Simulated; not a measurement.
# C3H3ClMgO2 at 11 levels of theory: results, times and hardware

C3H3ClMgO2 (SMILES [Cl][Mg-]1[O]C=CC=[O+]1) has 10 atoms, and is taken here as neutral and with spin multiplicity 1. A run at the CCSD(T)/def2-TZVPP level (271 basis functions) took 9.9 min, on 4 threads of an Arm Neoverse V1.

Neighbour distances include: Mg–Cl 2.19 Å, Mg–O 1.93 Å, C–O 1.26 Å, C–C 1.39 Å. Single points, computed with an electronic-structure code. Hardware for each run: 4 threads of an Arm Neoverse V1.

| Method | Basis | Energy (hartree) | Correlation energy (hartree) | HOMO–LUMO gap (eV) | Dipole (D) | Wall time | Notes |
| --- | --- | --- | --- | --- | --- | --- | --- |
| LDA | def2-TZVPP (271 functions) | −922.56800 | – | 3.40 | – | 2.0 s |  |
| BLYP-D4 | def2-TZVPP (271 functions) | −927.09152 | – | 3.43 | – | 4.0 s |  |
| B97M-V | def2-TZVPP (271 functions) | −926.92968 | – | 3.89 | – | 17 s |  |
| r²SCAN-D4 | def2-TZVPP (271 functions) | −926.94171 | – | 3.81 | 5.52 | 9.0 s | also forces |
| HSE06-D4 | def2-TZVPP (271 functions) | −926.55406 | – | 4.67 | – | 6.0 s |  |
| LC-ωPBE | def2-TZVPP (271 functions) | −926.74959 | – | 10.15 | – | 4.4 s |  |
| PBE0-D4 | def2-TZVPP (271 functions) | −926.58063 | – | 5.44 | – | 6.0 s |  |
| B2PLYP | def2-TZVPP (271 functions) | −926.74269 | – | – | – | 9.5 s | 11 frozen orbitals |
| MP2 | def2-QZVPP (508 functions) | −925.94451 | −1.43472 | – | – | 38 s | 11 frozen orbitals |
| RPA@PBE | def2-TZVPP (271 functions) | −926.43546 | −2.03842 | – | – | 10 s | 11 frozen orbitals |
| CCSD(T) | def2-TZVPP (271 functions) | −925.86871 | −1.39369 | – | – | 9.9 min | 11 frozen orbitals |

At the same numerical settings on the same kind of machine, B2PLYP/def2-TZVPP took about 4.7 times as long as LDA/def2-TZVPP, RPA@PBE/def2-TZVPP about 5.0 times and CCSD(T)/def2-TZVPP about 300 times. No ratio to LDA/def2-TZVPP is drawn for r²SCAN-D4/def2-TZVPP or MP2/def2-QZVPP, since the runs differ in settings.

The CCSD(T)/def2-TZVPP run was launched with `dft run in.yaml --threads 4 --pin off --events-out ev --progress --plain --max-ram 11315MiB`.

Each time is the wall time of a single run on a shared host, where other jobs can slow it. The times of the program are those of a development build of December 2026. Unless noted, its times include a search for a lower state from other starts. The results hold for the settings shown, and need not be converged.
